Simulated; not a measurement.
How long does CCSD(T) take for C3H7FSi?

C3H7FSi (SMILES C=C(C)[SiH2]F) has 12 atoms, and is taken here as neutral and with spin multiplicity 1. A run at the CCSD(T)/def2-TZVPP level (264 basis functions) needed 2.1 min, on 4 threads of an Arm Neoverse V2. Every run below took under five minutes.

Neighbour distances include: Si–F 1.60 Å, Si–C 1.86 Å, C–C 1.33 to 1.50 Å, Si–H 1.49 Å. Single points, computed with an electronic-structure code. Each run used 4 threads of an Arm Neoverse V2.

Method     Basis                       Energy (hartree)  Correlation energy (hartree)  HOMO–LUMO gap (eV)  Dipole (D)  Wall time  Notes
PBE-D4     def2-TZVPP (264 functions)  −507.60035        –                             5.27                1.77        2.1 s      also forces
r²SCAN-D4  def2-TZVPP (264 functions)  −507.86829        –                             5.69                1.81        3.9 s      also forces
PBE0-D4    def2-TZVPP (264 functions)  −507.64808        –                             7.39                –           2.2 s
ωB97M-V    def2-TZVPP (264 functions)  −507.89727        –                             11.72               1.78        9.0 s      also forces
ωB97X-V    def2-TZVPP (264 functions)  −507.89533        –                             11.95               –           6.5 s
B2PLYP     def2-TZVPP (264 functions)  −507.72526        –                             –                   –           4.2 s      9 frozen orbitals
MP2        def2-QZVPP (508 functions)  −507.15835        −0.93652                      –                   –           18 s       9 frozen orbitals
CCSD(T)    def2-TZVPP (264 functions)  −507.15224        −0.94988                      –                   –           2.1 min    9 frozen orbitals

At the same numerical settings on the same kind of machine, r²SCAN-D4/def2-TZVPP took about 1.8 times as long as PBE-D4/def2-TZVPP, and ωB97M-V/def2-TZVPP about 4.2 times. No ratio to PBE-D4/def2-TZVPP is drawn for the other higher levels, since the runs differ in settings.

The CCSD(T)/def2-TZVPP run was launched with:
    dft run in.yaml --threads 4 --pin off --events-out ev --progress --plain --max-ram 10444MiB

Each time is the wall time of a single run on a shared host, where other jobs can slow it. The times of the program are those of a development build of December 2026. Unless noted, its times include a search for a lower state from other starts. The results hold for the settings shown, and need not be converged.
